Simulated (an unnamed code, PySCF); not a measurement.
The cost of calculations on C3H6N2SSi

C3H6N2SSi (SMILES [SiH3]Nc1cnsc1) has 13 atoms, and is taken here as neutral and with spin multiplicity 1.

Neighbour distances include: N–S 1.63 Å, C–S 1.72 Å, Si–N 1.73 Å, C–N 1.30 to 1.37 Å. Single points, computed with the unnamed code. Each run used 4 threads of an Arm Neoverse V2.

Method     Basis                     Energy (hartree)  Wall time  Notes
r²SCAN-D4  def2-SVP (136 functions)  −914.54620        2.0 s      no search from other starts
HF         STO-3G (49 functions)     −901.95145        0.18 s

No cost ratio is given, since the runs differ in settings.

Neighbour distances include: N–S 1.63 Å, C–S 1.72 Å, Si–N 1.73 Å, C–N 1.30 to 1.37 Å. TDDFT calculation with polarisability and fields on a grid, run with PySCF 2.14.0 (with in-house routines). Settings: def2-SVPD (199 functions); density fitting; PBE0 (6 singlets and 2 triplets). Result: lowest singlet excitation 4.68 eV, HOMO–LUMO gap 5.42 eV.

The r²SCAN-D4/def2-SVP run was launched with:
    dft run input.yaml --threads 4 --pin off --max-ram 7830MiB --events-out events.jsonl --progress --plain --runs-dir runs

Times are wall-clock times, each measured once on a host shared with other jobs, which makes it rough. The unnamed code was a development build of December 2026, and later builds may differ in speed. Unless noted, its times include a search for a lower state from other starts. The results hold for the settings shown, and need not be converged.
